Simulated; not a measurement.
# What r²SCAN and PBE0 cost for InPNF

InPNF (SMILES FP=[N][In]) has 4 atoms, and is taken here as neutral and with spin multiplicity 3, which need not be its ground state. A run at the PBE0/def2-TZVPD level (176 basis functions) needed 48 s, on 1 thread of an AMD EPYC (Zen 3).

Neighbour distances: In–N 2.11 Å, P–F 1.79 Å, P–N 1.62 Å. Single points, computed with an electronic-structure code. Settings: unrestricted. Each one ran with 1 thread of an AMD EPYC (Zen 3).

| Method | Basis | Energy (hartree) | Wall time | Notes |
| --- | --- | --- | --- | --- |
| r²SCAN-D4 | def2-SVP (72 functions) | −685.78234 | 9.6 s | no search from other starts; core potential |
| HF | STO-3G (46 functions) | −6171.48559 | 18 s |  |

No cost ratio is given, since the runs differ in settings.

Another geometry was used too. Neighbour distances: In–N 2.15 Å, P–F 1.66 Å, P–N 1.54 Å. Single point, run with an electronic-structure code. Settings: def2-TZVPD (176 functions); unrestricted; core potential. PBE0 took 48 s on 1 thread of an AMD EPYC (Zen 3). Result: energy −685.84113 hartree.

The PBE0/def2-TZVPD run was launched with `dft run input.yaml --threads 1 --pin off --max-ram 2610MiB --events-out events.jsonl --progress --plain --runs-dir runs`.

Each time is the wall time of a single run on a shared host, where other jobs can slow it. The program was a development build of December 2026, and later builds may differ in speed. Unless noted, its times include a search for a lower state from other starts. The results hold for the settings shown, and need not be converged.
